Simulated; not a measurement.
What PBE and CCSD(T) cost for BSiH3ClF

BSiH3ClF has 7 atoms, and is taken here as neutral and with spin multiplicity 1. A run at the CCSD(T)/def2-TZVPP level (188 basis functions) took 53 s, on 2 threads of an Arm Neoverse V2.

Neighbour distances include: Si–F 1.61 Å, B–Cl 1.74 Å, B–Si 2.01 Å, Si–H 1.49 Å. Single points, run with an electronic-structure code. Settings: def2-TZVPP (188 functions). Each one ran with 2 threads of an Arm Neoverse V2.

Method     Energy (hartree)  Correlation energy (hartree)  HOMO–LUMO gap (eV)  Wall time  Notes
PBE-D4     −875.86089        –                             –                   1.9 s
r²SCAN-D4  −876.22288        –                             –                   4.5 s
B3LYP-D4   −876.39115        –                             –                   2.6 s
PBE0-D4    −875.93473        –                             5.63                2.8 s
ωB97M-V    −876.25266        –                             –                   9.0 s
CCSD(T)    −875.18540        −0.72300                      –                   53 s       12 frozen orbitals

With matching settings and hardware, r²SCAN-D4 took about 2.4 times as long as PBE-D4, ωB97M-V about 4.7 times and CCSD(T) about 28 times.

The CCSD(T) run was launched with:
    dft run in.yaml --threads 2 --pin off --events-out ev --progress --plain --max-ram 4352MiB

Times are wall-clock times, each measured once on a shared host, where other jobs can slow it. The times of the program are those of a development build of December 2026. Unless noted, its times include a search for a lower state from other starts. The results hold for the settings shown, and need not be converged.
